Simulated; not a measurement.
C3H8B at 2 levels of theory: results, times and hardware

C3H8B (SMILES B[C](C)C) has 12 atoms, and is taken here as neutral and with spin multiplicity 2. A run at the r²SCAN-D4/def2-SVP level (96 basis functions) finished in 2.3 s, on 2 threads of an Arm Neoverse V2. Every run below took under ten seconds.

Neighbour distances: C–C 1.49 Å, B–C 1.51 Å, C–H 1.09 to 1.10 Å, B–H 1.17 Å. Single points, run with an electronic-structure code. Settings: unrestricted. Hardware for each run: 2 threads of an Arm Neoverse V2.

Method     Basis                    Energy (hartree)  Wall time  Notes
r²SCAN-D4  def2-SVP (96 functions)  −143.71824        2.3 s      no search from other starts
HF         STO-3G (28 functions)    −141.20491        0.12 s

No cost ratio is given, since the runs differ in settings.

The r²SCAN-D4/def2-SVP run was launched with:
    dft run input.yaml --threads 2 --pin off --max-ram 4350MiB --events-out events.jsonl --progress --plain --runs-dir runs

Times are wall-clock times, each measured once on a host shared with other jobs, which makes it rough. The program was a development build of December 2026, and later builds may differ in speed. Unless noted, its times include a search for a lower state from other starts. The results hold for the settings shown, and need not be converged.
